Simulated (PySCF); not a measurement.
# Timings for C3H5O2: ωB97X and PBE0

C3H5O2 (SMILES CC=C([O-])O) has 10 atoms, and is taken here with a charge of −1 and with spin multiplicity 1. An NMR calculation at the PBE0/pcSseg-1 level (110 basis functions) finished in 5.6 s in PySCF, on 1 thread of an Arm Neoverse V1. Every run below took under ten seconds.

Neighbour distances: C–O 1.26 to 1.41 Å, C–C 1.38 to 1.49 Å, O–H 0.96 Å, C–H 1.09 to 1.11 Å. NMR calculation, computed with PySCF 2.14.0 (with in-house routines). Settings: pcSseg-1 (110 functions); density fitting. PBE0 took 5.6 s on 1 thread of an Arm Neoverse V1. Result: mean C shielding 110.3 ppm, mean H shielding 29.69 ppm, HOMO–LUMO gap 5.67 eV.

The geometry is the same as above. Single point, computed with PySCF 2.14.0 (with in-house routines). Settings: ma-def2-TZVP (205 functions); density fitting; continuum solvent, diethylether. ωB97X-D3(BJ) took 8.4 s on 1 thread of an Arm Neoverse V1. Result: energy −268.06506 hartree, HOMO–LUMO gap 7.74 eV.

Times are wall-clock times, each measured once on a shared host, where other jobs can slow it. Results belong to these settings; their convergence is not shown here.
